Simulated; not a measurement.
# What r²SCAN and PBE0 cost for CCl2Sn

CCl2Sn (SMILES Cl[C](Cl)=[Sn]) has 4 atoms, and is taken here as neutral and with spin multiplicity 3, which need not be its ground state. A run at the PBE0/def2-TZVPD level (185 basis functions) finished in 18 s, on 2 threads of an Intel Xeon at 2.5 GHz (Skylake/Cascade Lake).

Neighbour distances: Sn–C 2.20 Å, C–Cl 1.70 Å. Single points, run with an electronic-structure code. Settings: unrestricted. Each one ran with 2 threads of an Intel Xeon at 2.5 GHz (Skylake/Cascade Lake).

| Method | Basis | Energy (hartree) | Wall time | Notes |
| --- | --- | --- | --- | --- |
| r²SCAN-D4 | def2-SVP (76 functions) | −1172.40915 | 8.1 s | no search from other starts; core potential |
| HF | STO-3G (50 functions) | −6909.76463 | 13 s |  |

No cost ratio is given, since the runs differ in settings.

Another geometry was used too. Neighbour distances: Sn–C 2.09 Å, C–Cl 1.77 Å. Single point, run with an electronic-structure code. Settings: def2-TZVPD (185 functions); unrestricted; core potential. PBE0 took 18 s on 2 threads of an Intel Xeon at 2.5 GHz (Skylake/Cascade Lake). Result: energy −1172.43167 hartree.

The PBE0/def2-TZVPD run was launched with `dft run input.yaml --threads 2 --pin off --max-ram 4350MiB --events-out events.jsonl --progress --plain --runs-dir runs`.

Each time is the wall time of a single run on a shared host, where other jobs can slow it. The program was a development build of December 2026, and later builds may differ in speed. Unless noted, its times include a search for a lower state from other starts. Results belong to these settings; their convergence is not shown here.
